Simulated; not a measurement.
# ZnAlH3O2 at 2 levels of theory: results, times and hardware

ZnAlH3O2 (SMILES [OH][AlH][O][ZnH]) has 7 atoms, and is taken here as neutral and with spin multiplicity 3, which need not be its ground state. A run at the PBE0/def2-TZVPD level (201 basis functions) finished in 26 s, on 2 threads of an Intel Xeon 6975P-C (Granite Rapids). Every run below took under a minute.

Neighbour distances include: Zn–O 1.74 Å, Al–O 1.70 to 1.71 Å, Zn–H 1.51 Å, Al–H 1.58 Å. Single point, computed with an electronic-structure code. Settings: def2-TZVPD (201 functions); unrestricted. PBE0 took 26 s on 2 threads of an Intel Xeon 6975P-C (Granite Rapids). Result: energy −2173.52471 hartree.

Another geometry was used too. Neighbour distances include: Zn–O 1.74 Å, Al–O 1.64 to 1.66 Å, Zn–H 1.47 Å, Al–H 1.50 Å. Single point, computed with an electronic-structure code. Settings: def2-SVP (92 functions); unrestricted; no search from other starts. r²SCAN-D4 took 2.3 s on 2 threads of an Intel Xeon 6975P-C (Granite Rapids). Result: energy −2173.39221 hartree.

The PBE0/def2-TZVPD run was launched with `dft run input.yaml --threads 2 --pin off --max-ram 4350MiB --events-out events.jsonl --progress --plain --runs-dir runs`.

Each time is the wall time of a single run on a shared host, where other jobs can slow it. The program was a development build of December 2026, and later builds may differ in speed. Unless noted, its times include a search for a lower state from other starts. Results belong to these settings; their convergence is not shown here.
